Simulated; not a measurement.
# C3H10B2ClN at 2 levels of theory: results, times and hardware

C3H10B2ClN (SMILES CB(C)NB(C)Cl) has 17 atoms, and is taken here as neutral and with spin multiplicity 3, which need not be its ground state. A run at the CCSD(T)/def2-SVP level (152 basis functions) took 2.7 min, on 4 threads of an Arm Neoverse V1. Every run below took under five minutes.

Neighbour distances include: B–Cl 1.80 Å, B–N 1.44 to 1.47 Å, B–C 1.57 to 1.69 Å, N–H 1.03 Å. Single points, computed with an electronic-structure code. Settings: unrestricted. Each one ran with 4 threads of an Arm Neoverse V1.
- MP2 (def2-TZVPP, 368 functions; 11 frozen orbitals): 39 s; energy −683.94048 hartree, correlation energy −1.12126 hartree
- CCSD(T) (def2-SVP, 152 functions; 11 frozen orbitals): 2.7 min; energy −683.43088 hartree, correlation energy −1.01029 hartree

No ratio is drawn from the two times, since the runs differ in settings.

The CCSD(T)/def2-SVP run was launched with `dft run input.yaml --threads 4 --pin off --max-ram 7830MiB --events-out events.jsonl --progress --plain --runs-dir runs`.

Each time is the wall time of a single run on a shared host, where other jobs can slow it. The times of the program are those of a development build of December 2026. Unless noted, its times include a search for a lower state from other starts. The results hold for the settings shown, and need not be converged.
